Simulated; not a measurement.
CH4O2SSi at 11 levels of theory: results, times and hardware

CH4O2SSi (SMILES O=C(S)O[SiH3]) has 9 atoms, and is taken here as neutral and with spin multiplicity 1. A run at the CCSD(T)/def2-TZVPP level (233 basis functions) took 89 s, on 4 threads of an Arm Neoverse V2.

Neighbour distances include: C–S 1.76 Å, Si–O 1.70 Å, C–O 1.20 to 1.33 Å, S–H 1.34 Å. Single points, run with an electronic-structure code. Hardware for each run: 4 threads of an Arm Neoverse V2.

Method        Basis                       Energy (hartree)  Correlation energy (hartree)  HOMO–LUMO gap (eV)  Dipole (D)  Wall time  Notes
LDA           def2-TZVPP (233 functions)  −874.83076        –                             5.37                –           1.0 s
BLYP-D4       def2-TZVPP (233 functions)  −878.77219        –                             5.46                –           1.8 s
B97M-V        def2-TZVPP (233 functions)  −878.57406        –                             6.24                –           6.5 s
r²SCAN-D4     def2-TZVPP (233 functions)  −878.64946        –                             6.03                2.36        3.9 s      also forces
CAM-B3LYP-D4  def2-TZVPP (233 functions)  −878.75113        –                             10.29               –           2.6 s
HSE06-D4      def2-TZVPP (233 functions)  −878.30827        –                             7.04                –           2.6 s
PBE0-D4       def2-TZVPP (233 functions)  −878.33136        –                             7.83                –           2.4 s
B2PLYP        def2-TZVPP (233 functions)  −878.41909        –                             –                   –           4.1 s      13 frozen orbitals
MP2           def2-QZVPP (431 functions)  −877.56066        −0.98815                      –                   –           14 s       13 frozen orbitals
RPA@PBE       def2-TZVPP (233 functions)  −877.95366        −1.48520                      –                   –           4.2 s      13 frozen orbitals
CCSD(T)       def2-TZVPP (233 functions)  −877.53480        −0.99150                      –                   –           89 s       13 frozen orbitals

At the same numerical settings on the same kind of machine, B2PLYP/def2-TZVPP took about 4.1 times as long as LDA/def2-TZVPP, RPA@PBE/def2-TZVPP about 4.2 times and CCSD(T)/def2-TZVPP about 89 times. No ratio to LDA/def2-TZVPP is drawn for r²SCAN-D4/def2-TZVPP or MP2/def2-QZVPP, since the runs differ in settings.

Each time is the wall time of a single run on a host shared with other jobs, which makes it rough. The program was a development build of December 2026, and later builds may differ in speed. Unless noted, its times include a search for a lower state from other starts. The results hold for the settings shown, and need not be converged.
